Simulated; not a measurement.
What LDA and r²SCAN cost for ZrZn3

The system is a crystal of composition ZrZn3. A run at the r²SCAN level (4 atoms, 8×8×8 k mesh) finished in 7.5 s, on 2 threads of an Arm Neoverse V1.

Cell: 4 atoms, space group Pm-3m, edges of 4.070 Å, angles of 90°, 16.85 Å³ per atom. Single points with forces, stress and populations, computed with an electronic-structure code. Settings: an 8×8×8 k mesh; no spin polarisation. Each one ran with 2 threads of an Arm Neoverse V1.

Method  Basis        Gap (eV)  Pressure (GPa)  Wall time  Notes
LDA     PAW, 420 eV  none      −8.2            3.1 s
PBEsol  PAW, 420 eV  none      −4.8            3.4 s
r²SCAN  PAW, 500 eV  none      −2.6            7.5 s      also fields on a grid

No ratio to LDA is drawn for r²SCAN, since the runs differ in settings.

Starting cell: 4 atoms, space group Pm-3m, edges of 3.956 Å, angles of 90°, 15.48 Å³ per atom. Relaxation of cell and atoms, computed with an electronic-structure code. Settings: plane waves to 500 eV with PAW; a 10×10×10 k mesh; no spin polarisation. r²SCAN took 61 s on 1 thread of an Intel Xeon at 2.7 GHz. Result: relaxed volume 16.40 Å³/atom, no gap.

The r²SCAN (single point) run was launched with:
    dft run input.yaml --threads 2 --pin off --max-ram 2662MiB --backend cpu --events-out ev --progress --plain --runs-dir out

Each time is the wall time of a single run on a host shared with other jobs, which makes it rough. The program was a development build of December 2026, and later builds may differ in speed. Results belong to these settings; their convergence is not shown here.
